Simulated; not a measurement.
# Timings for C10H24Ge: PBE, PBE0 and more

C10H24Ge has 35 atoms, and is taken here with a charge of −1 and with spin multiplicity 2. A run at the PBE0-D4/def2-SVP level (292 basis functions) needed 22 s, on 4 threads of an Intel Xeon Platinum 8488C (Sapphire Rapids). Every run below took under a minute.

Neighbour distances: Ge–C 1.98 to 1.99 Å, C–C 1.53 to 1.54 Å, C–H 1.11 Å. Single points, computed with an electronic-structure code. Settings: def2-SVP (292 functions); unrestricted; no search from other starts. Each run used 4 threads of an Intel Xeon Platinum 8488C (Sapphire Rapids).

| Method | Energy (hartree) | Wall time | Notes |
| --- | --- | --- | --- |
| PBE-D4 | −2471.05180 | 10 s | started from an earlier run |
| B97M-V | −2471.52449 | 35 s | started from an earlier run |
| PBE0-D4 | −2471.18341 | 22 s |  |

No ratio to PBE-D4 is drawn for B97M-V or PBE0-D4, because of different settings or a start from an earlier run. The highest filled level lies above zero in at least one run, where the extra charge is then held only by the finite basis.

The PBE0-D4 run was launched with `dft run in.yaml --threads 4 --pin off --events-out ev --progress --plain --max-ram 6963MiB`.

Times are wall-clock times, each measured once on a host shared with other jobs, which makes it rough. The times of the program are those of a development build of December 2026. Results belong to these settings; their convergence is not shown here.
